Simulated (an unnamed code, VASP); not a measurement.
# Timings for LaRhSi3: PBE and r²SCAN

The system is a periodic cell of composition LaRhSi3. A run at the r²SCAN level (25 atoms, 3×3×3 k mesh) needed 41 min in VASP, with 1 MPI rank on an Intel Xeon.

Cell: 25 atoms, space group I4mm, edges of 8.386 Å, angles of 107.8°, 110.3° and 110.3°, 18.15 Å³ per atom. Single point with forces, stress and fields on a grid, run with the unnamed code. Settings: plane waves to 420 eV with PAW; a 4×4×4 k mesh; no spin polarisation; PBE. Result: no gap, pressure 0.0 GPa, largest force 0.020 eV/Å.

Another cell: 25 atoms, space group I4mm, edges of 8.363 Å, angles of 107.8°, 110.3° and 110.3°, 18.00 Å³ per atom. Single point with forces and stress, computed with VASP 6.6.1. Settings: plane waves to 520 eV with PAW (La, Rh_pv, Si); a 3×3×3 k mesh; no spin polarisation. r²SCAN took 41 min with 1 MPI rank on an Intel Xeon. Result: no gap, pressure −0.1 GPa, largest force 0.028 eV/Å.

The time of r²SCAN includes a first step with PBE, which took 12 min.

Each step of the r²SCAN run was launched with `mpirun -np 1 vasp_std > vasp.out`.

Each time is the wall time of a single run on a host shared with other jobs, which makes it rough. The unnamed code was a development build of December 2026. Results belong to these settings; their convergence is not shown here.
